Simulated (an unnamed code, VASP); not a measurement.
# What r²SCAN cost for NaLaTe2

The system is a crystal of composition NaLaTe2. A relaxation of cell and atoms at the r²SCAN+rVV10 level (8 atoms, 6×6×2 k mesh) finished in 2.5 h in VASP, with 1 MPI rank on an Intel Xeon.

Starting cell: 8 atoms, space group P4/nmm, edges of 4.540, 4.540 and 13.163 Å, angles of 90°, 33.92 Å³ per atom. Relaxation of cell and atoms, computed with VASP 6.6.1. Settings: plane waves to 600 eV with PAW (La, Na_pv, Te); a 6×6×2 k mesh; no spin polarisation. r²SCAN+rVV10 took 2.5 h with 1 MPI rank on an Intel Xeon. Result: relaxed volume 34.87 Å³/atom, no gap.

The time of r²SCAN+rVV10 includes a first step with PBE, which took 3.5 min.

Starting cell: 8 atoms, space group P1, edges of 4.555, 4.530 and 13.158 Å, angles of 88.9°, 91.2° and 89.4°, 33.92 Å³ per atom. Relaxation of cell and atoms, run with the unnamed code. Settings: plane waves to 420 eV with PAW; a 4×4×2 k mesh; no spin polarisation; PBEsol. Result: relaxed volume 33.92 Å³/atom, no gap.

Each step of the r²SCAN+rVV10 run was launched with `mpirun -np 1 vasp_std > vasp.out`.

Times are wall-clock times, each measured once on a shared host, where other jobs can slow it. Results belong to these settings; their convergence is not shown here.
